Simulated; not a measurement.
# CH4AlGeIn: results and run times by method

CH4AlGeIn has 8 atoms, and is taken here as neutral and with spin multiplicity 1. A run at the r²SCAN-D4/def2-SVP level (110 basis functions) finished in 3.3 s, on 2 threads of an Arm Neoverse V1. Every run below took under ten seconds.

Neighbour distances include: In–Ge 2.92 Å, In–Al 2.86 Å, Ge–C 2.01 Å, Al–C 2.00 Å. No bond of normal length joins CH3AlGeIn and H, which come within 2.23 Å. Single points, computed with an electronic-structure code. Each run used 2 threads of an Arm Neoverse V1.
- r²SCAN-D4 (def2-SVP, 110 functions; no search from other starts; core potential): 3.3 s; energy −2549.68036 hartree
- HF (STO-3G, 63 functions): 0.80 s; energy −8013.20149 hartree

No cost ratio is given, since the runs differ in settings.

The r²SCAN-D4/def2-SVP run was launched with `dft run input.yaml --threads 2 --pin off --max-ram 4350MiB --events-out events.jsonl --progress --plain --runs-dir runs`.

Times are wall-clock times, each measured once on a shared host, where other jobs can slow it. The times of the program are those of a development build of December 2026. Unless noted, its times include a search for a lower state from other starts. Results belong to these settings; their convergence is not shown here.
